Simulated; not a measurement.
Timings for NbSi3H9SeO3: PBE, RPA@PBE and more

NbSi3H9SeO3 has 17 atoms, and is taken here as neutral and with spin multiplicity 1. A run at the RPA@PBE/def2-TZVP level (346 basis functions) needed 21 s, on 4 threads of an Arm Neoverse V2, building on an earlier run.

Neighbour distances: Nb–Se 2.31 Å, Nb–O 1.89 Å, Si–O 1.70 Å, Si–H 1.50 Å. Single points, run with an electronic-structure code. Settings: no search from other starts. Hardware for each run: 4 threads of an Arm Neoverse V2.

Method      Basis                      Energy (hartree)  Correlation energy (hartree)  HOMO–LUMO gap (eV)  Dipole (D)  Wall time  Notes
PBE-D4      def2-TZVP (346 functions)  −3557.55459       –                             3.36                2.18        8.0 s      core potential; started from an earlier run; also forces
revPBE-D4   def2-TZVP (346 functions)  −3558.20530       –                             3.36                –           7.0 s      core potential; started from an earlier run
r²SCAN-D4   def2-TZVP (346 functions)  −3558.41722       –                             3.66                –           14 s       core potential; started from an earlier run
HF          STO-3G (96 functions)      −7173.50554       –                             11.53               –           1.2 s
PBE0-D4     def2-TZVP (346 functions)  −3557.66771       –                             5.14                –           15 s       core potential; started from an earlier run
r²SCAN0-D4  def2-TZVP (346 functions)  −3558.30127       –                             5.35                –           22 s       core potential; started from an earlier run
r²SCANh-D4  def2-TZVP (346 functions)  −3558.36962       –                             4.33                –           21 s       core potential; started from an earlier run
MP2         def2-TZVP (346 functions)  −3555.06363       −1.74549                      –                   –           16 s       27 frozen orbitals; core potential; started from an earlier run
RPA@PBE     def2-TZVP (346 functions)  −3555.89601       −2.73020                      –                   –           21 s       27 frozen orbitals; core potential; started from an earlier run

No ratio to PBE-D4/def2-TZVP is drawn for the higher levels, since the runs differ in settings.

The RPA@PBE/def2-TZVP run was launched with:
    dft run in.yaml --threads 4 --pin off --events-out ev --progress --plain --max-ram 4787MiB

Each time is the wall time of a single run on a shared host, where other jobs can slow it. The program was a development build of December 2026, and later builds may differ in speed. Results belong to these settings; their convergence is not shown here.
